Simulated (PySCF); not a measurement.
# The cost of calculations on C6H8N2O

C6H8N2O (SMILES C=C(C#N)C(=O)N(C)C) has 17 atoms, and is taken here as neutral and with spin multiplicity 1. An NMR calculation at the PBE0/pcSseg-1 level (193 basis functions) finished in 29 s in PySCF, on 1 thread of an Arm Neoverse V2. Every run below took under a minute.

Neighbour distances: C–O 1.22 Å, C–N 1.15 to 1.45 Å, C–C 1.33 to 1.51 Å, C–H 1.08 to 1.09 Å. NMR calculations, computed with PySCF 2.14.0 (with in-house routines). Settings: density fitting. Each run used 1 thread of an Arm Neoverse V2.
- BLYP (MINI, 53 functions): 8.8 s; mean C shielding 135.8 ppm, mean H shielding 26.57 ppm, HOMO–LUMO gap 2.63 eV
- PBE0 (pcSseg-1, 193 functions; also field gradients): 29 s; mean C shielding 80.3 ppm, mean H shielding 27.66 ppm, HOMO–LUMO gap 5.49 eV

No cost ratio is given, since the runs differ in settings.

Times are wall-clock times, each measured once on a shared host, where other jobs can slow it. The results hold for the settings shown, and need not be converged.
